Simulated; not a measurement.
# Timings for CH3F2GaS: r²SCAN and PBE0

CH3F2GaS (SMILES C[S][Ga]([F])[F]) has 8 atoms, and is taken here as neutral and with spin multiplicity 3, which need not be its ground state. A run at the PBE0/def2-TZVPD level (244 basis functions) needed 34 s, on 2 threads of an Arm Neoverse V1.

Neighbour distances: Ga–S 2.16 Å, Ga–F 1.74 to 1.75 Å, C–S 1.84 Å, C–H 1.10 Å. Single point, computed with an electronic-structure code. Settings: def2-TZVPD (244 functions); unrestricted. PBE0 took 34 s on 2 threads of an Arm Neoverse V1. Result: energy −2562.08742 hartree.

Another geometry was used too. Neighbour distances: Ga–S 2.23 Å, Ga–F 1.76 to 1.77 Å, C–S 1.83 Å, C–H 1.09 Å. Single point, run with an electronic-structure code. Settings: def2-SVP (107 functions); unrestricted; no search from other starts. r²SCAN-D4 took 5.7 s on 2 threads of an Arm Neoverse V1. Result: energy −2561.90083 hartree.

The PBE0/def2-TZVPD run was launched with `dft run input.yaml --threads 2 --pin off --max-ram 5220MiB --events-out events.jsonl --progress --plain --runs-dir runs`.

Times are wall-clock times, each measured once on a shared host, where other jobs can slow it. The times of the program are those of a development build of December 2026. Unless noted, its times include a search for a lower state from other starts. The results hold for the settings shown, and need not be converged.
